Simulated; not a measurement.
What PBE and B3LYP cost for TaSe2

The system is a crystal of composition TaSe2. A run at the B3LYP level (3 atoms, 5×5×5 k mesh) needed 40 s, on one NVIDIA H100 GPU and 2 threads of an AMD EPYC 7R13 (Zen 3).

Cell: 3 atoms, space group R3m, edges of 7.031 Å, angles of 28.6°, 23.45 Å³ per atom. Single points with forces and stress, computed with an electronic-structure code. Settings: no spin polarisation.

Method   Basis              k mesh  Gap (eV)  Pressure (GPa)  Largest force (eV/Å)  Wall time  Hardware                                                 Notes
PBE      all-electron LAPW  5×5×5   none      0.8             0.068                 33 s       2 threads, Intel Xeon at 2.5 GHz (Skylake/Cascade Lake)
r²SCAN   PAW, 500 eV        9×9×9   none      −0.7            0.141                 18 s       1 thread, Intel Xeon at 2.3 GHz
HF       PAW, 420 eV        5×5×5   none      3.6             0.355                 2.5 min    2 threads, Intel Xeon Platinum 8259CL (Cascade Lake)
B3LYP    PAW, 420 eV        5×5×5   none      2.6             0.034                 40 s       1 × NVIDIA H100 + 2 threads, AMD EPYC 7R13 (Zen 3)
HSE06    PAW, 420 eV        5×5×5   none      −1.8            0.345                 86 s       1 × NVIDIA H100 + 2 threads, AMD EPYC 7R13 (Zen 3)       also bands on a path
PBEsol0  PAW, 420 eV        5×5×5   none      −4.6            0.544                 59 s       1 × NVIDIA H100 + 2 threads, AMD EPYC 7R13 (Zen 3)

No ratio to PBE is drawn for the higher levels, since the runs differ in hardware and settings.

Starting cell: 3 atoms, space group R3m, edges of 7.031 Å, angles of 28.6°, 23.45 Å³ per atom. Relaxations of cell and atoms, computed with an electronic-structure code. Settings: an 18×18×18 k mesh.

Method  Basis        Relaxed volume (Å³/atom)  Gap (eV)  Net moment (μB)  Wall time  Hardware                    Notes
PBE     PAW, 420 eV  24.69                     none      –                18 min     1 thread, Arm Neoverse V2   no spin polarisation; also fields on a grid
r²SCAN  PAW, 500 eV  23.45                     none      0.79             9.9 min    4 threads, Arm Neoverse V2  spin-polarised; also populations

No ratio is drawn from the two times, since the runs differ in hardware and settings.

The r²SCAN (relaxation) run was launched with:
    dft run input.yaml --threads 4 --pin off --max-ram 8192MiB --backend cpu --events-out ev --progress --plain --runs-dir out

Each time is the wall time of a single run on a shared host, where other jobs can slow it. Other jobs may have used the GPU too. The program was a development build of December 2026, and later builds may differ in speed. With spin, its times can include a search for a lower state. Some runs may not have reached the lowest state. Results belong to these settings; their convergence is not shown here.
